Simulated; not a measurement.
# C4H3ClN2: results and run times by method

C4H3ClN2 (SMILES Clc1cccnn1) has 10 atoms, and is taken here as neutral and with spin multiplicity 1. A run at the r²SCAN-D4/def2-SVP level (117 basis functions) finished in 1.7 s, on 2 threads of an Intel Xeon at 2.7 GHz. Every run below took under ten seconds.

Neighbour distances include: C–Cl 1.71 Å, N–N 1.30 Å, C–N 1.32 Å, C–C 1.38 to 1.40 Å. Single points, computed with an electronic-structure code. Each one ran with 2 threads of an Intel Xeon at 2.7 GHz.
- r²SCAN-D4 (def2-SVP, 117 functions; no search from other starts): 1.7 s; energy −723.36919 hartree
- HF (STO-3G, 42 functions): 0.29 s; energy −713.35194 hartree

No cost ratio is given, since the runs differ in settings.

The r²SCAN-D4/def2-SVP run was launched with `dft run input.yaml --threads 2 --pin off --max-ram 4350MiB --events-out events.jsonl --progress --plain --runs-dir runs`.

Times are wall-clock times, each measured once on a shared host, where other jobs can slow it. The program was a development build of December 2026, and later builds may differ in speed. Unless noted, its times include a search for a lower state from other starts. Results belong to these settings; their convergence is not shown here.
